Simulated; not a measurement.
# How long does PBE0 take for Li4S2?

Li4S2 has 6 atoms, and is taken here with a charge of −1 and with spin multiplicity 2. A run at the PBE0-D4/def2-TZVPD level (160 basis functions) finished in 4.5 s, on 4 threads of an Arm Neoverse V1, building on an earlier run. Every run below took under ten seconds.

Neighbour distances: Li–S 2.11 to 2.35 Å, Li–Li 2.54 to 2.55 Å. Single points, run with an electronic-structure code. Settings: def2-TZVPD (160 functions); unrestricted; no search from other starts; started from an earlier run. Hardware for each run: 4 threads of an Arm Neoverse V1.

| Method | Energy (hartree) | Wall time |
| --- | --- | --- |
| PBE-D4 | −826.32209 | 3.2 s |
| r²SCAN-D4 | −826.68217 | 7.5 s |
| PBE0-D4 | −826.40387 | 4.5 s |

No ratio to PBE-D4 is drawn for r²SCAN-D4 or PBE0-D4, because of a start from an earlier run. The highest filled level lies above zero in at least one run, where the extra charge is then held only by the finite basis.

The PBE0-D4 run was launched with `dft run in.yaml --threads 4 --pin off --events-out ev --progress --plain --max-ram 3916MiB`.

Each time is the wall time of a single run on a host shared with other jobs, which makes it rough. The program was a development build of December 2026, and later builds may differ in speed. Results belong to these settings; their convergence is not shown here.
